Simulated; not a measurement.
# The cost of calculations on C3H9As

C3H9As (SMILES CC[AsH]C) has 13 atoms, and is taken here as neutral and with spin multiplicity 1. A run at the CCSD(T)/def2-TZVPP level (267 basis functions) took 2.6 min, on 4 threads of an Intel Xeon at 2.8 GHz. Every run below took under five minutes.

Neighbour distances: C–As 1.97 to 1.98 Å, C–C 1.52 Å, As–H 1.53 Å, C–H 1.09 Å. Single points, run with an electronic-structure code. Hardware for each run: 4 threads of an Intel Xeon at 2.8 GHz.

| Method | Basis | Energy (hartree) | Correlation energy (hartree) | HOMO–LUMO gap (eV) | Dipole (D) | Wall time | Notes |
| --- | --- | --- | --- | --- | --- | --- | --- |
| LDA | def2-TZVPP (267 functions) | −2351.20306 | – | 5.41 | – | 1.4 s |  |
| BLYP-D4 | def2-TZVPP (267 functions) | −2355.63873 | – | 5.40 | – | 2.2 s |  |
| B97M-V | def2-TZVPP (267 functions) | −2355.24396 | – | 5.92 | – | 8.5 s |  |
| r²SCAN-D4 | def2-TZVPP (267 functions) | −2355.56782 | – | 6.12 | 1.17 | 4.6 s | also forces |
| CAM-B3LYP-D4 | def2-TZVPP (267 functions) | −2355.70801 | – | 9.52 | – | 4.2 s |  |
| HSE06-D4 | def2-TZVPP (267 functions) | −2355.23046 | – | 6.59 | – | 3.8 s |  |
| PBE0-D4 | def2-TZVPP (267 functions) | −2355.23735 | – | 7.36 | – | 3.4 s |  |
| PBE-QIDH | def2-TZVPP (267 functions) | −2354.89428 | – | – | – | 6.0 s | 12 frozen orbitals |
| MP2 | def2-QZVPP (530 functions) | −2354.26385 | −1.12972 | – | – | 30 s | 12 frozen orbitals |
| RPA@PBE | def2-TZVPP (267 functions) | −2354.38479 | −1.35234 | – | – | 5.5 s | 12 frozen orbitals |
| CCSD(T) | def2-TZVPP (267 functions) | −2353.97517 | −0.89210 | – | – | 2.6 min | 12 frozen orbitals |

With matching settings and hardware, PBE-QIDH/def2-TZVPP took about 4.2 times as long as LDA/def2-TZVPP, RPA@PBE/def2-TZVPP about 3.8 times and CCSD(T)/def2-TZVPP about 110 times. No ratio to LDA/def2-TZVPP is drawn for r²SCAN-D4/def2-TZVPP or MP2/def2-QZVPP, since the runs differ in settings.

The CCSD(T)/def2-TZVPP run was launched with `dft run in.yaml --threads 4 --pin off --events-out ev --progress --plain --max-ram 10444MiB`.

Each time is the wall time of a single run on a host shared with other jobs, which makes it rough. The times of the program are those of a development build of December 2026. Unless noted, its times include a search for a lower state from other starts. Results belong to these settings; their convergence is not shown here.
